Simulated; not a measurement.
# What r²SCAN and CCSD(T) cost for C4H6BN

C4H6BN (SMILES BC1(C#N)CC1) has 12 atoms, and is taken here as neutral and with spin multiplicity 1. A run at the CCSD(T)/def2-SVP level (114 basis functions) took 43 s, on 2 threads of an Intel Xeon at 2.5 GHz (Skylake/Cascade Lake).

Neighbour distances include: C–N 1.17 Å, C–C 1.45 to 1.56 Å, B–C 1.54 Å, C–H 1.10 Å. Single points, run with an electronic-structure code. Hardware for each run: 2 threads of an Intel Xeon at 2.5 GHz (Skylake/Cascade Lake).

| Method | Basis | Energy (hartree) | Correlation energy (hartree) | Wall time | Notes |
| --- | --- | --- | --- | --- | --- |
| MP2 | def2-TZVPP (270 functions) | −235.06186 | −0.93490 | 21 s | 6 frozen orbitals |
| CCSD(T) | def2-SVP (114 functions) | −234.71608 | −0.84897 | 43 s | 6 frozen orbitals |

No ratio is drawn from the two times, since the runs differ in settings.

Another geometry was used too. Neighbour distances include: C–N 1.15 Å, C–C 1.42 to 1.54 Å, B–C 1.54 Å, C–H 1.08 Å. Single point, computed with an electronic-structure code. Settings: def2-SVP (114 functions); no search from other starts. r²SCAN-D4 took 4.8 s on 2 threads of an Intel Xeon at 2.5 GHz (Skylake/Cascade Lake). Result: energy −235.24582 hartree, HOMO–LUMO gap 5.12 eV.

The CCSD(T)/def2-SVP run was launched with `dft run input.yaml --threads 2 --pin off --max-ram 5220MiB --events-out events.jsonl --progress --plain --runs-dir runs`.

Times are wall-clock times, each measured once on a host shared with other jobs, which makes it rough. The program was a development build of December 2026, and later builds may differ in speed. Unless noted, its times include a search for a lower state from other starts. The results hold for the settings shown, and need not be converged.
